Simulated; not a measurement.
What PBEsol and r²SCAN cost for LaYH6

The system is a crystal of composition LaYH6. A relaxation of cell and atoms at the r²SCAN+rVV10 level (8 atoms, 8×8×4 k mesh) needed 89 s, on 4 threads of an Arm Neoverse V1. Every run below took under five minutes.

Starting cell: 8 atoms, space group Cm, edges of 3.719, 3.719 and 6.436 Å, angles of 90.1°, 90.1° and 116.5°, 9.96 Å³ per atom. Relaxation of cell and atoms, computed with an electronic-structure code. Further output: fields on a grid. Settings: plane waves to 500 eV with PAW; an 8×8×4 k mesh; no spin polarisation. r²SCAN+rVV10 took 89 s on 4 threads of an Arm Neoverse V1. Result: relaxed volume 10.32 Å³/atom, gap 0.60 eV.

Starting cell: 8 atoms, space group P1, edges of 3.710, 3.755 and 6.367 Å, angles of 89.7°, 91° and 116.7°, 9.90 Å³ per atom. Relaxation of cell and atoms, computed with an electronic-structure code. Settings: plane waves to 420 eV with PAW; a 6×6×4 k mesh; no spin polarisation. PBEsol took 44 s on 4 threads of an Arm Neoverse V1. Result: relaxed volume 10.38 Å³/atom, gap 0.05 eV.

The r²SCAN+rVV10 run was launched with:
    dft run input.yaml --threads 4 --pin off --max-ram 4608MiB --backend cpu --events-out ev --progress --plain --runs-dir out

Each time is the wall time of a single run on a shared host, where other jobs can slow it. The times of the program are those of a development build of December 2026. Gaps are read on the k mesh, which can miss the band edges. The results hold for the settings shown, and need not be converged.
